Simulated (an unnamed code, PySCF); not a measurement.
# How long does CCSD(T) take for AlNH2Cl2?

AlNH2Cl2 has 6 atoms, and is taken here as neutral and with spin multiplicity 1. A run at the CCSD(T)/def2-TZVPP level (185 basis functions) took 22 s in the unnamed code, on 4 threads of an Arm Neoverse V2, building on an earlier run.

Neighbour distances: Al–Cl 2.09 Å, Al–N 1.75 Å, N–H 1.01 Å. Single points, computed with the unnamed code. Settings: no search from other starts; started from an earlier run. Each one ran with 4 threads of an Arm Neoverse V2.

| Method | Basis | Energy (hartree) | Correlation energy (hartree) | HOMO–LUMO gap (eV) | Wall time | Notes |
| --- | --- | --- | --- | --- | --- | --- |
| BLYP-D4 | def2-TZVP (154 functions) | −1219.02369 | – | 5.02 | 0.95 s |  |
| PBE-D4 | def2-TZVP (154 functions) | −1218.45620 | – | 5.09 | 0.95 s |  |
| r²SCAN-D4 | def2-TZVP (154 functions) | −1218.92117 | – | 5.88 | 2.2 s |  |
| HF | def2-TZVP (154 functions) | −1216.78890 | – | 13.76 | 0.70 s |  |
| BHLYP-D4 | def2-TZVP (154 functions) | −1219.01543 | – | 9.46 | 1.4 s |  |
| CAM-B3LYP-D4 | def2-TZVP (154 functions) | −1219.05050 | – | 9.73 | 1.5 s |  |
| PBE0-D4 | def2-TZVP (154 functions) | −1218.55755 | – | 7.37 | 1.3 s |  |
| PBE-QIDH | def2-TZVP (154 functions) | −1218.29071 | – | – | 2.0 s | 16 frozen orbitals |
| MP2 | def2-TZVP (154 functions) | −1217.43560 | −0.64669 | – | 0.90 s | 16 frozen orbitals |
| RPA@PBE | def2-TZVP (154 functions) | −1217.79735 | −1.05228 | – | 1.8 s | 16 frozen orbitals |
| CCSD(T) | def2-TZVPP (185 functions) | −1217.52075 | −0.72961 | – | 22 s | 16 frozen orbitals |

No ratio to PBE-D4/def2-TZVP is drawn for the higher levels, because of different settings or a start from an earlier run.

Another geometry was used too. Neighbour distances: Al–Cl 2.08 Å, Al–N 1.75 Å, N–H 1.01 Å. Single points, computed with PySCF 2.14.0. Settings: def2-TZVPP (185 functions); density fitting. Each run used 2 threads of an Intel Xeon Platinum 8488C (Sapphire Rapids).

| Method | Energy (hartree) | Correlation energy (hartree) | HOMO–LUMO gap (eV) | Dipole (D) | Notes |
| --- | --- | --- | --- | --- | --- |
| PBE-D4 | −1218.45814 | – | 5.16 | 2.32 |  |
| r²SCAN-D4 | −1218.92368 | – | 5.95 | 2.35 |  |
| ωB97M-V | −1218.95911 | – | 11.46 | 2.30 |  |
| B2PLYP | −1218.62203 | – | – | – | 16 frozen orbitals |
| MP2 | −1217.45132 | −0.65981 | – | – | 16 frozen orbitals |
| CCSD(T) | −1217.52173 | −0.73022 | – | – | 16 frozen orbitals |

MP2 gives 90 % of the correlation energy of CCSD(T).

Neighbour distances at the start: Al–Cl 2.23 Å, Al–N 1.92 Å, N–H 1.06 Å. Geometry optimisations, computed with the unnamed code.

| Method | Basis | Energy (hartree) | Dipole (D) | Wall time | Hardware |
| --- | --- | --- | --- | --- | --- |
| PBE-D4 | def2-SVP (78 functions) | −1217.97882 | 2.58 | 13 s | 1 thread, AMD EPYC 7B13 (Zen 3) |
| r²SCAN-D4 | def2-mTZVP (91 functions) | −1218.89328 | 2.73 | 20 s | 2 threads, AMD EPYC 7R43 (Zen 3) |
| PBE0-D4 | def2-SVP (78 functions) | −1218.08631 | 2.61 | 12 s | 1 thread, Intel Xeon 6975P-C (Granite Rapids) |

No ratio to PBE-D4/def2-SVP is drawn for r²SCAN-D4/def2-mTZVP or PBE0-D4/def2-SVP, since the runs differ in hardware or settings.

The CCSD(T)/def2-TZVPP (unnamed code) run was launched with `dft run in.yaml --threads 4 --pin off --events-out ev --progress --plain --max-ram 3916MiB`.

Each time is the wall time of a single run on a host shared with other jobs, which makes it rough. The times of the unnamed code are those of a development build of December 2026. Unless noted, its times include a search for a lower state from other starts. Results belong to these settings; their convergence is not shown here.
